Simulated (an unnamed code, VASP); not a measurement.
The cost of calculations on TiGa3

The system is a crystal of composition TiGa3. A relaxation of cell and atoms at the r²SCAN level (4 atoms, 12×12×12 k mesh) finished in 56 min in VASP, with 1 MPI rank on an AMD EPYC (Zen 3).

Starting cell: 4 atoms, space group Fm-3m, edges of 4.561 Å, angles of 60°, 16.77 Å³ per atom. Relaxation of cell and atoms, computed with VASP 6.6.1. Settings: plane waves to 550 eV with PAW (Ga_d, Ti_sv); a 12×12×12 k mesh; no spin polarisation. r²SCAN took 56 min with 1 MPI rank on an AMD EPYC (Zen 3). Result: relaxed volume 16.69 Å³/atom, no gap.

The time of r²SCAN includes a first relaxation with PBE, which took 22 min.

Starting cell: 4 atoms, space group Fm-3m, edges of 4.578 Å, angles of 60°, 16.96 Å³ per atom. Relaxation of cell and atoms, computed with the unnamed code. Further output: populations and fields on a grid. Settings: plane waves to 420 eV with PAW; a 12×12×12 k mesh; spin-polarised PBE. Result: relaxed volume 17.53 Å³/atom, no gap, net moment 1.40 μB.

Each step of the r²SCAN run was launched with:
    mpirun -np 1 vasp_std > vasp.out

Each time is the wall time of a single run on a shared host, where other jobs can slow it. Results belong to these settings; their convergence is not shown here.
